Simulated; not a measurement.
# What r²SCAN and CCSD(T) cost for C4H9BOS

C4H9BOS (SMILES [BH2-]1[SH+]C2COC1C2) has 16 atoms, and is taken here as neutral and with spin multiplicity 1. A run at the CCSD(T)/def2-SVP level (147 basis functions) finished in 88 s, on 2 threads of an Intel Xeon at 2.5 GHz (Skylake/Cascade Lake). Every run below took under five minutes.

Neighbour distances include: C–S 1.86 Å, B–S 2.11 Å, C–O 1.41 to 1.46 Å, C–C 1.53 to 1.54 Å. Single points, computed with an electronic-structure code. Hardware for each run: 2 threads of an Intel Xeon at 2.5 GHz (Skylake/Cascade Lake).
- MP2 (def2-TZVPP, 354 functions; 11 frozen orbitals): 41 s; energy −655.05956 hartree, correlation energy −1.20837 hartree
- CCSD(T) (def2-SVP, 147 functions; 11 frozen orbitals): 88 s; energy −654.50208 hartree, correlation energy −1.07623 hartree

No ratio is drawn from the two times, since the runs differ in settings.

Another geometry was used too. Neighbour distances include: C–S 1.84 Å, B–S 2.06 Å, C–O 1.41 to 1.45 Å, C–C 1.52 to 1.54 Å. Single point, computed with an electronic-structure code. Settings: def2-SVP (147 functions); no search from other starts. r²SCAN-D4 took 6.3 s on 2 threads of an Intel Xeon at 2.5 GHz (Skylake/Cascade Lake). Result: energy −655.58393 hartree, HOMO–LUMO gap 4.29 eV.

The CCSD(T)/def2-SVP run was launched with `dft run input.yaml --threads 2 --pin off --max-ram 5220MiB --events-out events.jsonl --progress --plain --runs-dir runs`.

Times are wall-clock times, each measured once on a shared host, where other jobs can slow it. The program was a development build of December 2026, and later builds may differ in speed. Unless noted, its times include a search for a lower state from other starts. The results hold for the settings shown, and need not be converged.
